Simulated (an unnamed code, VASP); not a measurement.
# The cost of calculations on Ca3InSb3

The system is a crystal of composition Ca3InSb3. A relaxation of cell and atoms at the r²SCAN+rVV10 level (7 atoms, 4×4×4 k mesh) finished in 29 s in the unnamed code, on 4 threads of an Arm Neoverse V2.

Starting cell: 7 atoms, space group Pm-3m, edges of 6.200 Å, angles of 90°, 34.05 Å³ per atom. Relaxation of cell and atoms, run with the unnamed code. Settings: plane waves to 500 eV with PAW; a 4×4×4 k mesh; no spin polarisation. r²SCAN+rVV10 took 29 s on 4 threads of an Arm Neoverse V2. Result: relaxed volume 35.05 Å³/atom, no gap.

The cell is the same as at the start above. Single point with fields on a grid, computed with VASP 6.6.1. Settings: plane waves to 500 eV with PAW (Ca_sv, In_d, Sb); a 4×4×4 k mesh; no spin polarisation; PBEsol, with 1 MPI rank on an AMD EPYC (Zen 5). Result: no gap, pressure 0.0 GPa.

The r²SCAN+rVV10 run was launched with `dft run input.yaml --threads 4 --pin off --max-ram 4608MiB --backend cpu --events-out ev --progress --plain --runs-dir out`.

Each time is the wall time of a single run on a shared host, where other jobs can slow it. The unnamed code was a development build of December 2026, and later builds may differ in speed. The results hold for the settings shown, and need not be converged.
